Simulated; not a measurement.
# What PBE and r²SCAN cost for KAu4Sn2

The system is a crystal of composition KAu4Sn2. A relaxation of cell and atoms at the r²SCAN level (14 atoms, 5×5×5 k mesh) took 4.3 min, on 4 threads of an Intel Xeon Platinum 8488C (Sapphire Rapids).

Starting cell: 14 atoms, space group I-4c2, edges of 7.474 Å, angles of 107.4°, 107.4° and 113.7°, 22.86 Å³ per atom. Relaxation of cell and atoms, computed with an electronic-structure code. Settings: plane waves to 500 eV with PAW (an earlier set); a 5×5×5 k mesh; no spin polarisation. r²SCAN took 4.3 min on 4 threads of an Intel Xeon Platinum 8488C (Sapphire Rapids). Result: relaxed volume 23.66 Å³/atom, no gap.

The starting cell is the same as at the start above. Relaxation of the atoms, run with an electronic-structure code. Further output: populations, fields on a grid and field gradients. Settings: plane waves to 420 eV with PAW; a 6×6×6 k mesh; no spin polarisation. PBE took 15 min on 1 thread of an AMD EPYC (Zen 3). Result: no gap.

The r²SCAN run was launched with `dft run input.yaml --threads 4 --pin off --max-ram 10240MiB --backend cpu --events-out ev --progress --plain --runs-dir out`.

Times are wall-clock times, each measured once on a host shared with other jobs, which makes it rough. The times of the program are those of a development build of December 2026. Results belong to these settings; their convergence is not shown here.
